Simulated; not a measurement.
# The cost of calculations on InGaNH3S

InGaNH3S has 7 atoms, and is taken here as neutral and with spin multiplicity 1. A run at the r²SCAN-D4/def2-SVP level (105 basis functions) finished in 1.4 s, on 2 threads of an Intel Xeon 6975P-C (Granite Rapids). Every run below took under ten seconds.

Neighbour distances include: In–S 2.76 Å, Ga–S 2.55 Å, Ga–N 2.41 Å, N–S 1.79 Å. No bond of normal length joins InGaNH2S and H, which come within 2.17 Å. Single points, computed with an electronic-structure code. Each one ran with 2 threads of an Intel Xeon 6975P-C (Granite Rapids).

| Method | Basis | Energy (hartree) | HOMO–LUMO gap (eV) | Wall time | Notes |
| --- | --- | --- | --- | --- | --- |
| r²SCAN-D4 | def2-SVP (105 functions) | −2569.33397 | 2.69 | 1.4 s | no search from other starts; core potential |
| HF | STO-3G (62 functions) | −8032.24696 | – | 2.3 s |  |

No cost ratio is given, since the runs differ in settings.

The r²SCAN-D4/def2-SVP run was launched with `dft run input.yaml --threads 2 --pin off --max-ram 4350MiB --events-out events.jsonl --progress --plain --runs-dir runs`.

Each time is the wall time of a single run on a host shared with other jobs, which makes it rough. The program was a development build of December 2026, and later builds may differ in speed. Unless noted, its times include a search for a lower state from other starts. Results belong to these settings; their convergence is not shown here.
